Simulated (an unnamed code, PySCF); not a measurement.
# C2H7GeNSi: results and run times by method

C2H7GeNSi (SMILES [NH2][GeH2][C]#C[SiH3]) has 12 atoms, and is taken here as neutral and with spin multiplicity 1. A TDDFT calculation at the PBE0/def2-SVPD level (178 basis functions) finished in PySCF.

Neighbour distances include: Ge–N 1.81 Å, Ge–C 1.91 Å, Si–C 1.85 Å, C–C 1.21 Å. Single points, run with the unnamed code. Each one ran with 2 threads of an Intel Xeon at 2.7 GHz.

| Method | Basis | Energy (hartree) | Wall time | Notes |
| --- | --- | --- | --- | --- |
| r²SCAN-D4 | def2-SVP (127 functions) | −2501.04879 | 3.3 s | no search from other starts |
| HF | STO-3G (49 functions) | −2469.96013 | 0.79 s |  |

No ratio is drawn from the two times, since the runs differ in settings.

Neighbour distances include: Ge–N 1.81 Å, Ge–C 1.91 Å, Si–C 1.85 Å, C–C 1.21 Å. TDDFT calculation with polarisability, run with PySCF 2.14.0 (with in-house routines). Settings: def2-SVPD (178 functions); density fitting; PBE0 (6 singlets and 2 triplets). Result: lowest singlet excitation 5.66 eV, HOMO–LUMO gap 7.00 eV.

The r²SCAN-D4/def2-SVP run was launched with `dft run input.yaml --threads 2 --pin off --max-ram 4350MiB --events-out events.jsonl --progress --plain --runs-dir runs`.

Each time is the wall time of a single run on a host shared with other jobs, which makes it rough. The unnamed code was a development build of December 2026, and later builds may differ in speed. Unless noted, its times include a search for a lower state from other starts. The results hold for the settings shown, and need not be converged.
